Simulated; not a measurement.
# How long does PBE0 take for Tl2Br?

Tl2Br has 3 atoms, and is taken here with a charge of +1 and with spin multiplicity 1. A run at the PBE0-D4/def2-TZVP level (148 basis functions) needed 4.3 s, on 4 threads of an Intel Xeon at 2.5 GHz, building on an earlier run. Every run below took under ten seconds.

Neighbour distances: Tl–Tl 3.48 Å, Tl–Br 2.92 Å. Single points, computed with an electronic-structure code. Settings: def2-TZVP (148 functions); no search from other starts; core potential; started from an earlier run. Each run used 4 threads of an Intel Xeon at 2.5 GHz.

| Method | Energy (hartree) | HOMO–LUMO gap (eV) | Wall time |
| --- | --- | --- | --- |
| PBE-D4 | −2918.78083 | 2.86 | 2.5 s |
| r²SCAN-D4 | −2919.23165 | 3.33 | 4.5 s |
| PBE0-D4 | −2918.79092 | 4.63 | 4.3 s |

No ratio to PBE-D4 is drawn for r²SCAN-D4 or PBE0-D4, because of a start from an earlier run.

The PBE0-D4 run was launched with `dft run in.yaml --threads 4 --pin off --events-out ev --progress --plain --max-ram 3916MiB`.

Times are wall-clock times, each measured once on a host shared with other jobs, which makes it rough. The program was a development build of December 2026, and later builds may differ in speed. Results belong to these settings; their convergence is not shown here.
